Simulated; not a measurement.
# How long does CCSD(T) take for CHAlNSe?

CHAlNSe (SMILES [AlH+][N]=C=[Se]) has 5 atoms, and is taken here with a charge of +1 and with spin multiplicity 1. A run at the CCSD(T)/def2-TZVP level (153 basis functions) finished in 13 s, on 1 thread of an Intel Xeon 6975P-C (Granite Rapids). Every run below took under a minute.

Neighbour distances: C–Se 1.65 Å, Al–N 1.74 Å, C–N 1.24 Å, Al–H 1.52 Å. Single points, run with an electronic-structure code. Hardware for each run: 1 thread of an Intel Xeon 6975P-C (Granite Rapids).
- r²SCAN-D4 (def2-SVP, 83 functions; no search from other starts): 1.2 s; energy −2736.63767 hartree, HOMO–LUMO gap 3.51 eV
- HF (STO-3G, 38 functions): 0.18 s; energy −2704.12602 hartree

No cost ratio is given, since the runs differ in settings.

Another geometry was used too. Neighbour distances: C–Se 1.68 Å, Al–N 1.69 Å, C–N 1.22 Å, Al–H 1.55 Å. Single point, computed with an electronic-structure code. Settings: def2-TZVP (153 functions). CCSD(T) (16 frozen orbitals) took 13 s on 1 thread of an Intel Xeon 6975P-C (Granite Rapids). Result: energy −2735.14329 hartree, correlation energy −0.69547 hartree.

The CCSD(T)/def2-TZVP run was launched with `dft run input.yaml --threads 1 --pin off --max-ram 2610MiB --events-out events.jsonl --progress --plain --runs-dir runs`.

Each time is the wall time of a single run on a shared host, where other jobs can slow it. The times of the program are those of a development build of December 2026. Unless noted, its times include a search for a lower state from other starts. The results hold for the settings shown, and need not be converged.
